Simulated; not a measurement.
# Co3Pb: results and run times by method

The system is a crystal of composition Co3Pb. A relaxation of cell and atoms at the r²SCAN level (4 atoms, 12×12×12 k mesh) needed 10 min, on 1 thread of an Arm Neoverse V1.

Starting cell: 4 atoms, space group Pm-3m, edges of 3.905 Å, angles of 90°, 14.89 Å³ per atom. Relaxations of cell and atoms, run with an electronic-structure code. Further output: populations. Settings: spin-polarised.

| Method | Basis | k mesh | Relaxed volume (Å³/atom) | Gap (eV) | Net moment (μB) | Wall time | Hardware |
| --- | --- | --- | --- | --- | --- | --- | --- |
| PBE | PAW, 420 eV | 4×4×4 | 13.87 | none | 3.51 | 21 s | 1 thread, Arm Neoverse V2 |
| r²SCAN | PAW, 500 eV | 12×12×12 | 14.31 | none | 5.11 | 10 min | 1 thread, Arm Neoverse V1 |

No cost ratio is given, since the runs differ in hardware and settings.

The r²SCAN run was launched with `dft run input.yaml --threads 1 --pin off --max-ram 2560MiB --backend cpu --events-out ev --progress --plain --runs-dir out`.

Each time is the wall time of a single run on a host shared with other jobs, which makes it rough. The times of the program are those of a development build of December 2026. With spin, its times can include a search for a lower state. Some runs may not have reached the lowest state. The results hold for the settings shown, and need not be converged.
